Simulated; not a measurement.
# The cost of calculations on C2H8ClNSi

C2H8ClNSi (SMILES C[Si](C)(N)Cl) has 13 atoms, and is taken here as neutral and with spin multiplicity 1. A run at the CCSD(T)/def2-TZVPP level (289 basis functions) needed 5.5 min, on 4 threads of an Arm Neoverse V1. Every run below took under ten minutes.

Neighbour distances include: Si–Cl 2.09 Å, Si–N 1.71 Å, Si–C 1.86 Å, N–H 1.01 Å. Single points, run with an electronic-structure code. Each one ran with 4 threads of an Arm Neoverse V1.

| Method | Basis | Energy (hartree) | Correlation energy (hartree) | HOMO–LUMO gap (eV) | Dipole (D) | Wall time | Notes |
| --- | --- | --- | --- | --- | --- | --- | --- |
| LDA | def2-TZVPP (289 functions) | −881.80143 | – | 6.21 | – | 1.8 s |  |
| BLYP-D4 | def2-TZVPP (289 functions) | −885.61536 | – | 6.03 | – | 2.9 s |  |
| B97M-V | def2-TZVPP (289 functions) | −885.47840 | – | 6.76 | – | 13 s |  |
| r²SCAN-D4 | def2-TZVPP (289 functions) | −885.54175 | – | 7.26 | 1.91 | 7.0 s | also forces |
| HSE06-D4 | def2-TZVPP (289 functions) | −885.22404 | – | 7.66 | – | 4.9 s |  |
| PBE0-D4 | def2-TZVPP (289 functions) | −885.24716 | – | 8.43 | – | 4.5 s |  |
| ωB97X-V | def2-TZVPP (289 functions) | −885.52278 | – | 12.72 | – | 11 s |  |
| B2PLYP | def2-TZVPP (289 functions) | −885.30213 | – | – | – | 8.0 s | 13 frozen orbitals |
| MP2 | def2-QZVPP (551 functions) | −884.45938 | −0.95125 | – | – | 38 s | 13 frozen orbitals |
| RPA@PBE | def2-TZVPP (289 functions) | −884.90286 | −1.47721 | – | – | 8.0 s | 13 frozen orbitals |
| CCSD(T) | def2-TZVPP (289 functions) | −884.45728 | −0.97774 | – | – | 5.5 min | 13 frozen orbitals |

At the same numerical settings on the same kind of machine, B2PLYP/def2-TZVPP took about 4.5 times as long as LDA/def2-TZVPP, RPA@PBE/def2-TZVPP about 4.5 times and CCSD(T)/def2-TZVPP about 180 times. No ratio to LDA/def2-TZVPP is drawn for r²SCAN-D4/def2-TZVPP or MP2/def2-QZVPP, since the runs differ in settings.

The CCSD(T)/def2-TZVPP run was launched with `dft run in.yaml --threads 4 --pin off --events-out ev --progress --plain --max-ram 10444MiB`.

Times are wall-clock times, each measured once on a shared host, where other jobs can slow it. The program was a development build of December 2026, and later builds may differ in speed. Unless noted, its times include a search for a lower state from other starts. The results hold for the settings shown, and need not be converged.
